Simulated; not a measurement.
The cost of calculations on GeSi2HClF

GeSi2HClF (SMILES [F][Ge]([Cl])[SiH]=[Si]) has 6 atoms, and is taken here as neutral and with spin multiplicity 2. A run at the r²SCAN-D4/def2-SVP level (105 basis functions) finished in 3.9 s, on 2 threads of an Intel Xeon 6975P-C (Granite Rapids). Every run below took under ten seconds.

Neighbour distances include: Ge–Cl 2.24 Å, Ge–Si 2.62 Å, Ge–F 1.92 Å, Si–Si 2.19 Å. Single points, run with an electronic-structure code. Settings: unrestricted. Hardware for each run: 2 threads of an Intel Xeon 6975P-C (Granite Rapids).

Method     Basis                     Energy (hartree)  Wall time  Notes
r²SCAN-D4  def2-SVP (105 functions)  −3215.79781       3.9 s      no search from other starts
HF         STO-3G (51 functions)     −3176.03598       3.6 s

No cost ratio is given, since the runs differ in settings. ⟨S²⟩ of the unrestricted determinant reaches 1.64, against 0.75 for a pure spin state.

The r²SCAN-D4/def2-SVP run was launched with:
    dft run input.yaml --threads 2 --pin off --max-ram 4350MiB --events-out events.jsonl --progress --plain --runs-dir runs

Each time is the wall time of a single run on a shared host, where other jobs can slow it. The program was a development build of December 2026, and later builds may differ in speed. Unless noted, its times include a search for a lower state from other starts. Results belong to these settings; their convergence is not shown here.
